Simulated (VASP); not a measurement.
# Timings for CePdSi: PBE and r²SCAN

The system is a crystal of composition CePdSi. A run at the r²SCAN level (6 atoms, 5×5×3 k mesh) needed 7.6 min in VASP, with 1 MPI rank on an AMD EPYC (Zen 5).

Cell: 6 atoms, space group P4/nmm, edges of 4.122, 4.122 and 6.882 Å, angles of 90°, 19.49 Å³ per atom. Single points with forces and stress, computed with VASP 6.6.1. Settings: a 5×5×3 k mesh; no spin polarisation. Hardware for each run: 1 MPI rank on an AMD EPYC (Zen 5).

| Method | Basis | Gap (eV) | Pressure (GPa) | Largest force (eV/Å) | Wall time |
| --- | --- | --- | --- | --- | --- |
| PBE | PAW (Ce, Pd, Si), 500 eV | none | 13.0 | 2.382 | 79 s |
| r²SCAN | PAW (Ce, Pd, Si), 800 eV | none | 11.6 | 2.261 | 7.6 min |

No ratio is drawn from the two times, since the runs differ in settings. The forces show that the atoms are well away from equilibrium. The time of r²SCAN includes a first step with PBE, which took 1.8 min.

Each step of the r²SCAN run was launched with `mpirun -np 1 vasp_std > vasp.out`.

Times are wall-clock times, each measured once on a host shared with other jobs, which makes it rough. The results hold for the settings shown, and need not be converged.
